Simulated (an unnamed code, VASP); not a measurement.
# What r²SCAN cost for CdGeAs2

The system is a crystal of composition CdGeAs2. A relaxation of cell and atoms at the r²SCAN+rVV10 level (8 atoms, 6×4×4 k mesh) needed 3.0 min in the unnamed code, on 2 threads of an AMD EPYC 7R13 (Zen 3).

Starting cell: 8 atoms, space group Pmc2_1, edges of 4.056, 7.260 and 6.802 Å, angles of 90°, 25.04 Å³ per atom. Relaxation of cell and atoms, run with the unnamed code. Settings: plane waves to 500 eV with PAW; a 6×4×4 k mesh; no spin polarisation. r²SCAN+rVV10 took 3.0 min on 2 threads of an AMD EPYC 7R13 (Zen 3). Result: relaxed volume 25.02 Å³/atom, no gap.

The cell is the same as at the start above. Single point with forces, stress and fields on a grid, run with VASP 6.6.1. Settings: plane waves to 500 eV with PAW (As, Cd, Ge_d); a 6×4×4 k mesh; no spin polarisation; PBEsol. Result: no gap, pressure 0.3 GPa, largest force 0.013 eV/Å.

The r²SCAN+rVV10 run was launched with `dft run input.yaml --threads 2 --pin off --max-ram 29491MiB --backend cpu --events-out ev --progress --plain --runs-dir out`.

Each time is the wall time of a single run on a host shared with other jobs, which makes it rough. The unnamed code was a development build of December 2026, and later builds may differ in speed. Results belong to these settings; their convergence is not shown here.
